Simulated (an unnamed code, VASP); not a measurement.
# How long does HSE06 take for PbSe2?

The system is a crystal of composition PbSe2. A run at the HSE06 level (3 atoms, 4×4×4 k mesh) took 96 min in VASP, with 1 MPI rank on an Intel Xeon Platinum 8375C (Ice Lake).

Cell: 3 atoms, space group R-3m, edges of 6.169 Å, angles of 38.1°, 26.79 Å³ per atom. Single points with forces and stress, computed with VASP 6.6.1. Settings: a 4×4×4 k mesh; no spin polarisation.

| Method | Basis | Gap (eV) | Pressure (GPa) | Largest force (eV/Å) | Wall time | Hardware | Notes |
| --- | --- | --- | --- | --- | --- | --- | --- |
| PBE | PAW (Pb_d, Se), 500 eV | none | 2.7 | 0.203 | 39 s | 1 MPI rank, Intel Xeon Platinum 8481C (Sapphire Rapids) |  |
| r²SCAN | PAW (Pb_d, Se), 550 eV | none | 1.2 | 0.097 | 2.7 min | 1 MPI rank, Intel Xeon | also fields on a grid |
| HSE06 | PAW (Pb_d, Se), 520 eV | none | −0.4 | 0.299 | 96 min | 1 MPI rank, Intel Xeon Platinum 8375C (Ice Lake) |  |

No ratio to PBE is drawn for r²SCAN or HSE06, since the runs differ in hardware and settings. The times of r²SCAN and HSE06 include a first step with PBE, which took 47 s and 34 s.

The cell is the same as above. Single points with forces and stress, computed with the unnamed code. Settings: no spin polarisation.

| Method | Basis | k mesh | Gap (eV) | Pressure (GPa) | Largest force (eV/Å) | Notes |
| --- | --- | --- | --- | --- | --- | --- |
| PBE | PAW, 420 eV | 6×6×6 | none | 2.6 | 0.308 |  |
| r²SCAN | PAW, 500 eV | 8×8×8 | none | 1.0 | 0.033 | also bands on a path |
| HSE06 | PAW, 420 eV | 4×4×4 | none | −0.2 | 0.291 | also fields on a grid |

No ratio to PBE is drawn for r²SCAN or HSE06, since the runs differ in hardware or settings.

Starting cell: 3 atoms, space group R-3m, edges of 6.032 Å, angles of 38.9°, 25.91 Å³ per atom. Relaxation of cell and atoms, run with the unnamed code. Settings: plane waves to 500 eV with PAW; an 8×8×8 k mesh; no spin polarisation; r²SCAN+rVV10. Result: relaxed volume 26.81 Å³/atom, no gap.

Each step of the HSE06 (VASP) run was launched with `mpirun -np 1 vasp_std > vasp.out`.

Each time is the wall time of a single run on a host shared with other jobs, which makes it rough. The 4×4×4 mesh is coarse, and a denser one would cost more. Results belong to these settings; their convergence is not shown here.
